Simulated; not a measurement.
# H2TeSeO at 2 levels of theory: results, times and hardware

H2TeSeO (SMILES O[Se][TeH]) has 5 atoms, and is taken here as neutral and with spin multiplicity 1. A geometry optimisation at the PBE0-D4/def2-SVP level (82 basis functions) finished in 36 s, on 1 thread of an Arm Neoverse V2. Every run below took under five minutes.

Neighbour distances at the start: Te–Se 2.53 Å, Se–O 1.84 Å, Te–H 1.69 Å, O–H 0.98 Å. Geometry optimisations, computed with an electronic-structure code. Settings: def2-SVP (82 functions); core potential.
- PBE0-D4: 36 s on 1 thread of an Arm Neoverse V2; energy −2745.28119 hartree, dipole 1.39 D
- ωB97M-V: 66 s on 1 thread of an Intel Xeon Platinum 8488C (Sapphire Rapids); energy −2745.43782 hartree, dipole 1.40 D

No cost ratio is given, since the runs differ in hardware.

The PBE0-D4 run was launched with `dft run input.yaml --threads 1 --pin off --max-ram 2560MiB --backend cpu --events-out ev --progress --plain --runs-dir out`.

Times are wall-clock times, each measured once on a host shared with other jobs, which makes it rough. The times of the program are those of a development build of December 2026. Unless noted, its times include a search for a lower state from other starts. Results belong to these settings; their convergence is not shown here.
